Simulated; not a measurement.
# CH6BFOSi: results and run times by method

CH6BFOSi (SMILES BC[SiH](O)F) has 11 atoms, and is taken here as neutral and with spin multiplicity 1. A run at the CCSD(T)/def2-TZVPP level (250 basis functions) finished in 2.5 min, on 4 threads of an Arm Neoverse V1. Every run below took under five minutes.

Neighbour distances include: Si–F 1.60 Å, Si–O 1.63 Å, Si–C 1.87 Å, B–C 1.54 Å. Single points, computed with an electronic-structure code. Each one ran with 4 threads of an Arm Neoverse V1.

| Method | Basis | Energy (hartree) | Correlation energy (hartree) | HOMO–LUMO gap (eV) | Dipole (D) | Wall time | Notes |
| --- | --- | --- | --- | --- | --- | --- | --- |
| LDA | def2-TZVPP (250 functions) | −528.32882 | – | 4.98 | – | 1.2 s |  |
| BLYP-D4 | def2-TZVPP (250 functions) | −531.30200 | – | 5.20 | – | 2.2 s |  |
| B97M-V | def2-TZVPP (250 functions) | −531.23159 | – | 5.84 | – | 9.5 s |  |
| r²SCAN-D4 | def2-TZVPP (250 functions) | −531.20673 | – | 5.84 | 1.47 | 4.8 s | also forces |
| CAM-B3LYP-D4 | def2-TZVPP (250 functions) | −531.28118 | – | 9.98 | – | 3.2 s |  |
| HSE06-D4 | def2-TZVPP (250 functions) | −530.95077 | – | 6.72 | – | 2.9 s |  |
| PBE0-D4 | def2-TZVPP (250 functions) | −530.96986 | – | 7.50 | – | 2.7 s |  |
| B2PLYP | def2-TZVPP (250 functions) | −531.06768 | – | – | – | 4.8 s | 9 frozen orbitals |
| MP2 | def2-QZVPP (478 functions) | −530.49743 | −0.95632 | – | – | 21 s | 9 frozen orbitals |
| RPA@PBE | def2-TZVPP (250 functions) | −530.90183 | −1.44114 | – | – | 5.5 s | 9 frozen orbitals |
| CCSD(T) | def2-TZVPP (250 functions) | −530.47314 | −0.95326 | – | – | 2.5 min | 9 frozen orbitals |

With matching settings and hardware, B2PLYP/def2-TZVPP took about 4.0 times as long as LDA/def2-TZVPP, RPA@PBE/def2-TZVPP about 4.6 times and CCSD(T)/def2-TZVPP about 130 times. No ratio to LDA/def2-TZVPP is drawn for r²SCAN-D4/def2-TZVPP or MP2/def2-QZVPP, since the runs differ in settings.

Times are wall-clock times, each measured once on a host shared with other jobs, which makes it rough. The program was a development build of December 2026, and later builds may differ in speed. Unless noted, its times include a search for a lower state from other starts. Results belong to these settings; their convergence is not shown here.
